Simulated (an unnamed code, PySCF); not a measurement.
Timings for C3H6F2O3Si: r²SCAN, CCSD(T) and more

C3H6F2O3Si (SMILES C=C(O[SiH2]O)OC(F)F) has 15 atoms, and is taken here as neutral and with spin multiplicity 1. A run at the CCSD(T)/def2-SVP level (160 basis functions) needed 97 s in the unnamed code, on 4 threads of an Arm Neoverse V1.

Neighbour distances include: Si–O 1.65 to 1.70 Å, C–F 1.33 to 1.38 Å, C–O 1.34 to 1.38 Å, C–C 1.34 Å. Single points, run with the unnamed code. Each one ran with 4 threads of an Arm Neoverse V1.

Method   Basis                       Energy (hartree)  Correlation energy (hartree)  Wall time  Notes
MP2      def2-TZVPP (374 functions)  −831.61630        −1.80043                      17 s       13 frozen orbitals
CCSD(T)  def2-SVP (160 functions)    −830.53758        −1.49302                      97 s       13 frozen orbitals

No ratio is drawn from the two times, since the runs differ in settings.

Another geometry was used too. Neighbour distances include: Si–O 1.61 to 1.66 Å, C–F 1.34 to 1.36 Å, C–O 1.31 to 1.40 Å, C–C 1.32 Å. NMR calculation with field gradients and fields on a grid, run with PySCF 2.14.0 (with in-house routines). Settings: pcSseg-1 (190 functions); density fitting; PBE0. Result: mean C shielding 68.4 ppm, mean H shielding 27.29 ppm, HOMO–LUMO gap 7.58 eV.

Another geometry was used too. Neighbour distances include: Si–O 1.61 to 1.65 Å, C–F 1.34 to 1.37 Å, C–O 1.33 to 1.40 Å, C–C 1.32 Å. Single point, run with the unnamed code. Settings: def2-SVP (160 functions); no search from other starts. r²SCAN-D4 took 3.3 s on 4 threads of an Arm Neoverse V1. Result: energy −832.04127 hartree.

The CCSD(T)/def2-SVP run was launched with:
    dft run input.yaml --threads 4 --pin off --max-ram 7830MiB --events-out events.jsonl --progress --plain --runs-dir runs

Times are wall-clock times, each measured once on a shared host, where other jobs can slow it. The times of the unnamed code are those of a development build of December 2026. Unless noted, its times include a search for a lower state from other starts. Results belong to these settings; their convergence is not shown here.
